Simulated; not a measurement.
# What LDA and CCSD(T) cost for C3H11HfN

C3H11HfN (SMILES [CH3][Hf]([CH3])([CH3])[NH2]) has 16 atoms, and is taken here as neutral and with spin multiplicity 1. A run at the CCSD(T)/def2-SVP level (143 basis functions) took 9.5 s, on 4 threads of an AMD EPYC 9R45 (Zen 5).

Neighbour distances: Hf–N 2.03 Å, Hf–C 2.22 to 2.23 Å, N–H 1.01 Å, C–H 1.10 Å. Single points, run with an electronic-structure code. Settings: core potential. Each one ran with 4 threads of an AMD EPYC 9R45 (Zen 5).

| Method | Basis | Energy (hartree) | Correlation energy (hartree) | HOMO–LUMO gap (eV) | Dipole (D) | Wall time | Notes |
| --- | --- | --- | --- | --- | --- | --- | --- |
| LDA | def2-TZVPP (334 functions) | −222.07713 | – | 4.26 | – | 0.90 s |  |
| revPBE-D4 | def2-TZVPP (334 functions) | −223.84663 | – | 4.45 | – | 1.4 s |  |
| B97M-V | def2-TZVPP (334 functions) | −223.82718 | – | 5.04 | – | 4.9 s |  |
| r²SCAN-D4 | def2-TZVPP (334 functions) | −223.74045 | – | 4.98 | 1.33 | 2.8 s | also forces |
| HSE06-D4 | def2-TZVPP (334 functions) | −223.58577 | – | 5.92 | – | 2.1 s |  |
| LC-ωPBE | def2-TZVPP (334 functions) | −223.73615 | – | 11.70 | – | 1.8 s |  |
| PBE0-D4 | def2-TZVPP (334 functions) | −223.59860 | – | 6.71 | – | 1.8 s |  |
| PBE-QIDH | def2-TZVPP (334 functions) | −223.48591 | – | – | – | 3.9 s | 4 frozen orbitals |
| MP2 | def2-TZVPP (334 functions) | −223.13797 | −1.09195 | – | – | 2.4 s | 4 frozen orbitals |
| RPA@PBE | def2-TZVPP (334 functions) | −223.76975 | −1.78704 | – | – | 5.5 s | 4 frozen orbitals |
| CCSD(T) | def2-SVP (143 functions) | −222.75803 | −0.93455 | – | – | 9.5 s | 4 frozen orbitals |

With matching settings and hardware, PBE-QIDH/def2-TZVPP took about 2.9 times as long as revPBE-D4/def2-TZVPP, MP2/def2-TZVPP about 1.7 times and RPA@PBE/def2-TZVPP about 4.1 times. No ratio to revPBE-D4/def2-TZVPP is drawn for r²SCAN-D4/def2-TZVPP or CCSD(T)/def2-SVP, since the runs differ in settings.

The CCSD(T)/def2-SVP run was launched with `dft run in.yaml --threads 4 --pin off --events-out ev --progress --plain --max-ram 11315MiB`.

Times are wall-clock times, each measured once on a shared host, where other jobs can slow it. The times of the program are those of a development build of December 2026. Unless noted, its times include a search for a lower state from other starts. Results belong to these settings; their convergence is not shown here.
